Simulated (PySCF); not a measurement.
# C2DyN2 at 2 levels of theory: results, times and hardware

C2DyN2 has 5 atoms, and is taken here with a charge of +1 and with spin multiplicity 1. A run at the r²SCAN level (89 basis functions) needed 4.1 s in PySCF, on 2 threads of an Arm Neoverse V2, building on an earlier run.

Neighbour distances: Dy–N 2.10 Å, Dy–C 3.30 Å, C–N 1.20 Å. Single points with forces, run with PySCF 2.14.0. Settings: Dy lcecp-1-SVP with ECP55, N def2-SVP, C def2-SVP (89 functions); density fitting; 9 f electrons in the core, outside the multiplicity; started from an earlier run. Each run used 2 threads of an Arm Neoverse V2.
- TPSS: 4.4 s; energy −222.40294 hartree, HOMO–LUMO gap 2.50 eV
- r²SCAN: 4.1 s; energy −222.27054 hartree, HOMO–LUMO gap 3.03 eV

No ratio is drawn from the two times, because of a start from an earlier run.

The r²SCAN run was launched with `OMP_NUM_THREADS=2 python run.py`.

Times are wall-clock times, each measured once on a shared host, where other jobs can slow it. Results belong to these settings; their convergence is not shown here.
